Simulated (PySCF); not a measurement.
# Timings for C6H5FO2: BHandHLYP, PBE0 and more

C6H5FO2 (SMILES O=C1C=C(CF)C(=O)C1) has 14 atoms, and is taken here as neutral and with spin multiplicity 1. An NMR calculation at the PBE0/pcSseg-1 level (178 basis functions) took 25 s in PySCF, on 1 thread of an Arm Neoverse V2.

Neighbour distances: C–F 1.37 Å, C–O 1.20 Å, C–C 1.34 to 1.52 Å, C–H 1.08 to 1.10 Å. NMR calculations, run with PySCF 2.14.0 (with in-house routines). Settings: pcSseg-1 (178 functions); density fitting. Each run used 1 thread of an Arm Neoverse V2.

| Method | Mean C shielding (ppm) | Mean H shielding (ppm) | HOMO–LUMO gap (eV) | Wall time | Notes |
| --- | --- | --- | --- | --- | --- |
| BHandHLYP | 43.0 | 27.03 | 7.44 | 14 s | also field gradients |
| PBE0 | 44.0 | 26.82 | 4.76 | 25 s | also field gradients, a triplet excitation and fields on a grid |
| ωB97X | 46.1 | 26.97 | 9.36 | 30 s | also fields on a grid |

No ratio to BHandHLYP is drawn for PBE0 or ωB97X, since the runs differ in settings.

Each time is the wall time of a single run on a host shared with other jobs, which makes it rough. Results belong to these settings; their convergence is not shown here.
